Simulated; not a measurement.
# The cost of calculations on AlPH4S

AlPH4S (SMILES [PH2][AlH][SH]) has 7 atoms, and is taken here as neutral and with spin multiplicity 3, which need not be its ground state. A run at the PBE0/def2-TZVPD level (168 basis functions) finished in 47 s, on 1 thread of an Intel Xeon at 2.5 GHz (Skylake/Cascade Lake). Every run below took under a minute.

Neighbour distances include: Al–S 2.20 Å, Al–P 2.34 Å, S–H 1.35 Å, P–H 1.43 Å. Single point, run with an electronic-structure code. Settings: def2-TZVPD (168 functions); unrestricted. PBE0 took 47 s on 1 thread of an Intel Xeon at 2.5 GHz (Skylake/Cascade Lake). Result: energy −983.91328 hartree.

Another geometry was used too. Neighbour distances include: Al–S 2.19 Å, Al–P 2.31 Å, S–H 1.33 Å, P–H 1.39 to 1.40 Å. Single point, run with an electronic-structure code. Settings: def2-SVP (74 functions); unrestricted; no search from other starts. r²SCAN-D4 took 6.3 s on 1 thread of an Intel Xeon at 2.5 GHz (Skylake/Cascade Lake). Result: energy −983.88032 hartree.

The PBE0/def2-TZVPD run was launched with `dft run input.yaml --threads 1 --pin off --max-ram 2610MiB --events-out events.jsonl --progress --plain --runs-dir runs`.

Times are wall-clock times, each measured once on a shared host, where other jobs can slow it. The times of the program are those of a development build of December 2026. Unless noted, its times include a search for a lower state from other starts. Results belong to these settings; their convergence is not shown here.
